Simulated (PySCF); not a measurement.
# How long does PBE0 take for C4H8F2Si?

C4H8F2Si (SMILES FC(F)C1CC[SiH2]1) has 15 atoms, and is taken here as neutral and with spin multiplicity 1. An NMR calculation at the PBE0/pcSseg-1 level (166 basis functions) took 36 s in PySCF, on 1 thread of an Arm Neoverse N1. Every run below took under five minutes.

Neighbour distances include: Si–C 1.89 to 1.90 Å, C–F 1.36 Å, C–C 1.50 to 1.55 Å, Si–H 1.49 to 1.50 Å. TDDFT calculation with polarisability, run with PySCF 2.14.0 (with in-house routines). Settings: def2-SVPD (214 functions); density fitting; continuum solvent, chloroform. CAM-B3LYP (6 singlets) took 76 s on 1 thread of an Arm Neoverse N1. Result: lowest singlet excitation 7.21 eV, HOMO–LUMO gap 10.58 eV.

The geometry is the same as above. NMR calculation, computed with PySCF 2.14.0 (with in-house routines). Settings: pcSseg-1 (166 functions); density fitting; continuum solvent, water. PBE0 took 36 s on 1 thread of an Arm Neoverse N1. Result: mean C shielding 138.2 ppm, mean H shielding 28.17 ppm, HOMO–LUMO gap 8.57 eV.

Times are wall-clock times, each measured once on a shared host, where other jobs can slow it. The results hold for the settings shown, and need not be converged.
